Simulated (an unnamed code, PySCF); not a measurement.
# The cost of calculations on C6H11F

C6H11F (SMILES CC1(F)CCCC1) has 18 atoms, and is taken here as neutral and with spin multiplicity 1. A run at the CCSD(T)/def2-SVP level (153 basis functions) finished in 1.8 min in the unnamed code, on 2 threads of an Arm Neoverse V1.

Neighbour distances: C–F 1.41 Å, C–C 1.52 to 1.55 Å, C–H 1.10 Å. Single points, run with the unnamed code. Hardware for each run: 2 threads of an Arm Neoverse V1.
- MP2 (def2-TZVPP, 371 functions; 7 frozen orbitals): 23 s; energy −334.46736 hartree, correlation energy −1.27899 hartree
- CCSD(T) (def2-SVP, 153 functions; 7 frozen orbitals): 1.8 min; energy −333.94883 hartree, correlation energy −1.13699 hartree

No ratio is drawn from the two times, since the runs differ in settings.

Another geometry was used too. Neighbour distances: C–F 1.40 Å, C–C 1.51 to 1.54 Å, C–H 1.10 Å. NMR calculation, run with PySCF 2.14.0 (with in-house routines). Settings: pcSseg-1 (174 functions); density fitting; PBE0. Result: mean C shielding 140.3 ppm, mean H shielding 29.71 ppm, HOMO–LUMO gap 9.95 eV.

Another geometry was used too. Neighbour distances: C–F 1.40 Å, C–C 1.52 to 1.54 Å, C–H 1.09 Å. Single point, run with the unnamed code. Settings: def2-SVP (153 functions); no search from other starts. r²SCAN-D4 took 4.8 s on 2 threads of an Arm Neoverse V1. Result: energy −334.67625 hartree, HOMO–LUMO gap 8.58 eV.

The CCSD(T)/def2-SVP run was launched with `dft run input.yaml --threads 2 --pin off --max-ram 5220MiB --events-out events.jsonl --progress --plain --runs-dir runs`.

Times are wall-clock times, each measured once on a shared host, where other jobs can slow it. The unnamed code was a development build of December 2026, and later builds may differ in speed. Unless noted, its times include a search for a lower state from other starts. Results belong to these settings; their convergence is not shown here.
